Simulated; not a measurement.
C2H8OSi3 at 3 levels of theory: results, times and hardware

C2H8OSi3 (SMILES C#C[SiH2]O[SiH2][SiH3]) has 14 atoms, and is taken here as neutral and with spin multiplicity 3, which need not be its ground state. A run at the CCSD(T)/def2-SVP level (136 basis functions) finished in 80 s, on 4 threads of an Arm Neoverse V1. Every run below took under five minutes.

Neighbour distances include: Si–Si 2.36 Å, Si–O 1.65 to 1.67 Å, Si–C 1.86 Å, C–C 1.34 Å. Single points, run with an electronic-structure code. Settings: unrestricted. Each run used 4 threads of an Arm Neoverse V1.

Method   Basis                       Energy (hartree)  Correlation energy (hartree)  Wall time  Notes
MP2      def2-TZVPP (331 functions)  −1022.92513       −0.84252                      77 s       18 frozen orbitals
CCSD(T)  def2-SVP (136 functions)    −1022.36521       −0.78362                      80 s       18 frozen orbitals

No ratio is drawn from the two times, since the runs differ in settings.

Another geometry was used too. Neighbour distances include: Si–Si 2.36 Å, Si–O 1.65 to 1.67 Å, Si–C 1.84 Å, C–C 1.22 Å. Single point, computed with an electronic-structure code. Settings: def2-SVPD (199 functions); unrestricted. PBE0 took 32 s on 4 threads of an Arm Neoverse V1. Result: energy −1023.61824 hartree.

The CCSD(T)/def2-SVP run was launched with:
    dft run input.yaml --threads 4 --pin off --max-ram 7830MiB --events-out events.jsonl --progress --plain --runs-dir runs

Times are wall-clock times, each measured once on a shared host, where other jobs can slow it. The program was a development build of December 2026, and later builds may differ in speed. Unless noted, its times include a search for a lower state from other starts. The results hold for the settings shown, and need not be converged.
